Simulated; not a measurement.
# CH3SSi: results and run times by method

CH3SSi (SMILES [CH2][SiH]=S) has 6 atoms, and is taken here as neutral and with spin multiplicity 2. A run at the CCSD(T)/def2-TZVPP level (157 basis functions) finished in 26 s, on 2 threads of an Intel Xeon 6975P-C (Granite Rapids).

Neighbour distances: Si–S 1.96 Å, Si–C 1.80 Å, Si–H 1.48 Å, C–H 1.08 to 1.09 Å. Single points, run with an electronic-structure code. Settings: def2-TZVPP (157 functions); unrestricted. Each one ran with 2 threads of an Intel Xeon 6975P-C (Granite Rapids).

| Method | Energy (hartree) | Correlation energy (hartree) | Wall time | Notes |
| --- | --- | --- | --- | --- |
| PBE-D4 | −727.22195 | – | 2.6 s |  |
| r²SCAN-D4 | −727.51930 | – | 4.2 s |  |
| B3LYP-D4 | −727.64183 | – | 2.5 s |  |
| PBE0-D4 | −727.28501 | – | 2.7 s |  |
| ωB97M-V | −727.52445 | – | 6.5 s |  |
| CCSD(T) | −726.57942 | −0.48432 | 26 s | 11 frozen orbitals |

No ratio to PBE-D4 is drawn for the higher levels, because of different settings or searches for a lower state.

The CCSD(T) run was launched with `dft run in.yaml --threads 2 --pin off --events-out ev --progress --plain --max-ram 4352MiB`.

Times are wall-clock times, each measured once on a shared host, where other jobs can slow it. The times of the program are those of a development build of December 2026. Unless noted, its times include a search for a lower state from other starts. The results hold for the settings shown, and need not be converged.
